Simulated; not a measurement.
# The cost of calculations on AsS4

AsS4 has 5 atoms, and is taken here as neutral and with spin multiplicity 4, which need not be its ground state. A run at the CCSD(T)/def2-SVP level (104 basis functions) took 9.5 s, on 4 threads of an Intel Xeon 6975P-C (Granite Rapids), building on an earlier run. Every run below took under a minute.

Neighbour distances: As–S 2.19 to 2.28 Å, S–S 1.99 to 2.14 Å. Single points, computed with an electronic-structure code. Settings: unrestricted; no search from other starts. Each one ran with 4 threads of an Intel Xeon 6975P-C (Granite Rapids).

| Method | Basis | Energy (hartree) | Correlation energy (hartree) | Wall time | Notes |
| --- | --- | --- | --- | --- | --- |
| PBE-D4 | def2-TZVP (196 functions) | −3827.70613 | – | 2.1 s | started from an earlier run |
| B97M-V | def2-TZVP (196 functions) | −3827.85591 | – | 7.5 s | started from an earlier run |
| r²SCAN-D4 | def2-TZVP (196 functions) | −3828.58056 | – | 5.5 s | started from an earlier run |
| HF | STO-3G (54 functions) | −3781.97383 | – | 0.45 s |  |
| PBE0-D4 | def2-TZVP (196 functions) | −3827.86890 | – | 5.5 s | started from an earlier run |
| ωB97X-V | def2-TZVP (196 functions) | −3828.20605 | – | 14 s | started from an earlier run |
| MP2 | def2-TZVP (196 functions) | −3825.23504 | −0.88358 | 4.0 s | 29 frozen orbitals; started from an earlier run |
| CCSD(T) | def2-SVP (104 functions) | −3824.28198 | −0.77562 | 9.5 s | 29 frozen orbitals; started from an earlier run |

No ratio to PBE-D4/def2-TZVP is drawn for the higher levels, because of different settings or a start from an earlier run.

The CCSD(T)/def2-SVP run was launched with `dft run in.yaml --threads 4 --pin off --events-out ev --progress --plain --max-ram 4787MiB`.

Times are wall-clock times, each measured once on a host shared with other jobs, which makes it rough. The times of the program are those of a development build of December 2026. The results hold for the settings shown, and need not be converged.
